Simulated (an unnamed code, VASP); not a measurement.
# In3Ga5As5P3 at 2 levels of theory: results, times and hardware

The system is a periodic cell of composition In3Ga5As5P3. A run at the HSE06+SOC level (64 atoms, 1×1×1 k mesh) finished in 13 min in the unnamed code, on one NVIDIA H100 GPU and 4 threads of an AMD EPYC 7R13 (Zen 3).

Cell: 64 atoms, space group P1, edges of 11.471 Å, angles of 90°, 23.58 Å³ per atom. Single point with forces, populations and analysis of states, run with the unnamed code. Settings: plane waves to 420 eV with fully relativistic PAW; a 1×1×1 k mesh; noncollinear spin. HSE06+SOC took 13 min on one NVIDIA H100 GPU and 4 threads of an AMD EPYC 7R13 (Zen 3). Result: gap 1.26 eV, largest force 0.150 eV/Å.

The cell is the same as above. Single point with forces and stress, computed with VASP 6.6.1. Settings: plane waves to 500 eV with PAW (As, Ga_d, In_d, P); a 1×1×1 shifted k mesh; no spin polarisation; symmetry off; PBEsol. Result: gap 1.30 eV, pressure 0.1 GPa, largest force 0.020 eV/Å.

The HSE06+SOC run was launched with `dft run in.yaml --threads 4 --pin off --max-ram 42750MiB --runs-dir r --events-out ev --progress --plain --backend cuda --devices 0, --max-vram 37GiB`.

Each time is the wall time of a single run on a host shared with other jobs, which makes it rough. Other jobs may have used the GPU too. The unnamed code was a development build of December 2026, and later builds may differ in speed. With spin, its times can include a search for a lower state. Gaps are read on the k mesh, which can miss the band edges. Results belong to these settings; their convergence is not shown here.
